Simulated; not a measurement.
# CAlN: results and run times by method

CAlN has 3 atoms, and is taken here with a charge of +1 and with spin multiplicity 4, which need not be its ground state. A run at the CCSD(T)/def2-QZVPP level (184 basis functions) finished in 49 s, on 4 threads of an Arm Neoverse V1. Every run below took under a minute.

Neighbour distances: Al–N 1.79 Å, C–N 1.18 Å. Single points, computed with an electronic-structure code.

| Method | Basis | Energy (hartree) | Correlation energy (hartree) | Wall time | Hardware | Notes |
| --- | --- | --- | --- | --- | --- | --- |
| PBE | cc-pVDZ (46 functions) | −334.53634 | – | 6.0 s | 1 thread, Arm Neoverse V1 | unrestricted |
| r²SCAN | cc-pVDZ (46 functions) | −334.71396 | – | 11 s | 1 thread, Arm Neoverse V1 | unrestricted |
| HF | cc-pVDZ (46 functions) | −333.82220 | – | 1.0 s | 1 thread, Arm Neoverse V1 | unrestricted |
| B3LYP | cc-pVDZ (46 functions) | −334.79466 | – | 8.0 s | 1 thread, Arm Neoverse V1 | unrestricted |
| PBE0 | cc-pVDZ (46 functions) | −334.55758 | – | 3.1 s | 1 thread, Arm Neoverse V1 | unrestricted |
| ωB97M-V | cc-pVDZ (46 functions) | −334.73111 | – | 6.5 s | 1 thread, Arm Neoverse V1 | unrestricted |
| B2PLYP | cc-pVDZ (46 functions) | −334.57564 | – | 3.0 s | 1 thread, Arm Neoverse V1 | 7 frozen orbitals; unrestricted |
| RPA@PBE | cc-pVDZ (46 functions) | −334.22054 | −0.43198 | 10 s | 1 thread, Arm Neoverse V1 | 7 frozen orbitals; unrestricted |
| SC-NEVPT2(3,5) | cc-pVDZ (46 functions) | −334.07017 | – | 14 s | 1 thread, Arm Neoverse V1 | frozen core; restricted open-shell |
| CCSD(T) | cc-pVDZ (46 functions) | −334.09764 | −0.27544 | 11 s | 1 thread, Arm Neoverse V1 | 7 frozen orbitals; unrestricted |
| CCSD(T) | def2-TZVPP (104 functions) | −334.18998 | −0.33233 | 24 s | 1 × NVIDIA H100 + 2 threads, AMD EPYC 7R13 (Zen 3) | 7 frozen orbitals; unrestricted |
| CCSD(T) | def2-QZVPP (184 functions) | −334.22088 | −0.35227 | 49 s | 4 threads, Arm Neoverse V1 | 7 frozen orbitals; unrestricted |
| BCCD(T) | cc-pVDZ (46 functions) | −334.09831 | −0.27611 | 10 s | 1 thread, Arm Neoverse V1 | 7 frozen orbitals; unrestricted |
| CCSDT(Q) | cc-pVDZ (46 functions) | −334.10079 | −0.27859 | 37 s | 1 thread, Arm Neoverse V1 | 7 frozen orbitals; unrestricted |

No ratio to PBE/cc-pVDZ is drawn for the higher levels, because of different hardware or settings or searches for a lower state. ⟨S²⟩ of the unrestricted determinant reaches 4.08, against 3.75 for a pure spin state. CCSDT(Q)/cc-pVDZ lies 3.15 millihartree below CCSD(T)/cc-pVDZ. The T1 diagnostic reaches 0.062, so coupled cluster is less dependable here than usual. A busy host probably lengthened the runs of CCSD(T)/cc-pVDZ and CCSD(T)/def2-TZVPP.

The CCSD(T)/def2-QZVPP run was launched with `dft run in.yaml --threads 4 --pin off --events-out ev --progress --plain --max-ram 9574MiB`.

Each time is the wall time of a single run on a host shared with other jobs, which makes it rough. Other jobs may have used the GPU too. The times of the program are those of a development build of December 2026. Unless noted, its times include a search for a lower state from other starts. Results belong to these settings; their convergence is not shown here.
